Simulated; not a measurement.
# The cost of calculations on C5H7Cl2F

C5H7Cl2F (SMILES FC(Cl)CC1CC1Cl) has 15 atoms, and is taken here as neutral and with spin multiplicity 1. A run at the r²SCAN-D4/def2-SVP level (155 basis functions) finished in 2.7 s, on 4 threads of an Arm Neoverse V1. Every run below took under ten seconds.

Neighbour distances: C–Cl 1.76 to 1.79 Å, C–F 1.36 Å, C–C 1.50 to 1.52 Å, C–H 1.08 to 1.10 Å. Single points, run with an electronic-structure code. Each run used 4 threads of an Arm Neoverse V1.
- r²SCAN-D4 (def2-SVP, 155 functions; no search from other starts): 2.7 s; energy −1214.23673 hartree
- HF (STO-3G, 55 functions): 0.26 s; energy −1198.27797 hartree

No ratio is drawn from the two times, since the runs differ in settings.

The r²SCAN-D4/def2-SVP run was launched with `dft run input.yaml --threads 4 --pin off --max-ram 7830MiB --events-out events.jsonl --progress --plain --runs-dir runs`.

Each time is the wall time of a single run on a shared host, where other jobs can slow it. The program was a development build of December 2026, and later builds may differ in speed. Unless noted, its times include a search for a lower state from other starts. The results hold for the settings shown, and need not be converged.
